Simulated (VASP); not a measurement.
# Ti3Sn: results and run times by method

The system is a crystal of composition Ti3Sn. A relaxation of cell and atoms at the r²SCAN level (4 atoms, 8×8×8 k mesh) finished in 4.3 h in VASP, with 1 MPI rank on an AMD EPYC (Zen 5).

Starting cell: 4 atoms, space group Imm2, edges of 2.868, 4.968 and 5.365 Å, angles of 117.6°, 105.5° and 90°, 16.15 Å³ per atom. Relaxations of cell and atoms, computed with VASP 6.6.1. Settings: an 8×8×8 k mesh; no spin polarisation.
- PBE (plane waves to 500 eV with PAW (Sn_d, Ti_sv)): 28 min with 1 MPI rank on an Intel Xeon (Emerald Rapids); relaxed volume 18.38 Å³/atom, no gap
- PBEsol (plane waves to 500 eV with PAW (Sn_d, Ti_sv)): 15 min with 1 MPI rank on an Intel Xeon; relaxed volume 17.67 Å³/atom, no gap
- r²SCAN (plane waves to 550 eV with PAW (Sn_d, Ti_sv)): 4.3 h with 1 MPI rank on an AMD EPYC (Zen 5); relaxed volume 18.19 Å³/atom, no gap

No ratio to PBE is drawn for r²SCAN, since the runs differ in hardware and settings. The time of r²SCAN includes a first relaxation with PBE, which took 79 min.

Each step of the r²SCAN run was launched with `mpirun -np 1 vasp_std > vasp.out`.

Each time is the wall time of a single run on a shared host, where other jobs can slow it. Results belong to these settings; their convergence is not shown here.
